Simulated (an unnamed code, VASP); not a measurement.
# How long does PBE0 take for LuPd?

The system is a crystal of composition LuPd. A run at the PBE0 level (2 atoms, 4×4×4 k mesh) needed 20 min in VASP, with 1 MPI rank on an Intel Xeon Platinum 8375C (Ice Lake).

Cell: 2 atoms, space group Pm-3m, edges of 3.415 Å, angles of 90°, 19.91 Å³ per atom. Single points, run with VASP 6.6.1. Settings: no spin polarisation.
- PBE (plane waves to 520 eV with PAW (Lu, Pd); 6×6×6 mesh): 20 s with 1 MPI rank on an Intel Xeon Platinum 8259CL (Cascade Lake); no gap, pressure 2.7 GPa
- r²SCAN (plane waves to 660 eV with PAW (Lu, Pd); 6×6×6 mesh): 65 s with 1 MPI rank on an Intel Xeon (Emerald Rapids); no gap, pressure 0.1 GPa
- PBE0 (plane waves to 520 eV with PAW (Lu, Pd); 4×4×4 mesh): 20 min with 1 MPI rank on an Intel Xeon Platinum 8375C (Ice Lake); no gap, pressure 3.2 GPa

No ratio to PBE is drawn for r²SCAN or PBE0, since the runs differ in hardware and settings. The times of r²SCAN and PBE0 include a first step with PBE, which took 15 s and 10 s.

The starting cell is the same as above. Relaxations of cell and atoms, computed with the unnamed code. Further output: fields on a grid. Settings: a 14×14×14 k mesh; no spin polarisation.
- LDA (plane waves to 420 eV with PAW): relaxed volume 18.75 Å³/atom, no gap
- r²SCAN (plane waves to 500 eV with PAW): relaxed volume 19.89 Å³/atom, no gap

Each step of the PBE0 run was launched with `mpirun -np 1 vasp_std > vasp.out`.

Each time is the wall time of a single run on a shared host, where other jobs can slow it. The 4×4×4 mesh is coarse, and a denser one would cost more. Results belong to these settings; their convergence is not shown here.
